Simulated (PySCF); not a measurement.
# C5H2NOS at 2 levels of theory: results, times and hardware

C5H2NOS (SMILES N#Cc1ccsc1[O-]) has 10 atoms, and is taken here with a charge of −1 and with spin multiplicity 1. A TDDFT calculation at the PBE0/def2-SVPD level (186 basis functions) finished in 19 s in PySCF, on 1 thread of an Intel Xeon at 2.6 GHz. Every run below took under a minute.

Neighbour distances include: C–S 1.75 to 1.85 Å, C–O 1.22 Å, C–N 1.16 Å, C–C 1.35 to 1.43 Å. TDDFT calculations with polarisability, run with PySCF 2.14.0 (with in-house routines). Settings: density fitting. Each run used 1 thread of an Intel Xeon at 2.6 GHz.
- BHandHLYP (6-311+G(2d,p), 236 functions; 1 singlet): 21 s; lowest singlet excitation 3.78 eV, HOMO–LUMO gap 5.62 eV
- PBE0 (def2-SVPD, 186 functions; 6 singlets and 2 triplets): 19 s; lowest singlet excitation 3.99 eV, HOMO–LUMO gap 5.08 eV

No cost ratio is given, since the runs differ in settings.

Times are wall-clock times, each measured once on a shared host, where other jobs can slow it. The results hold for the settings shown, and need not be converged.
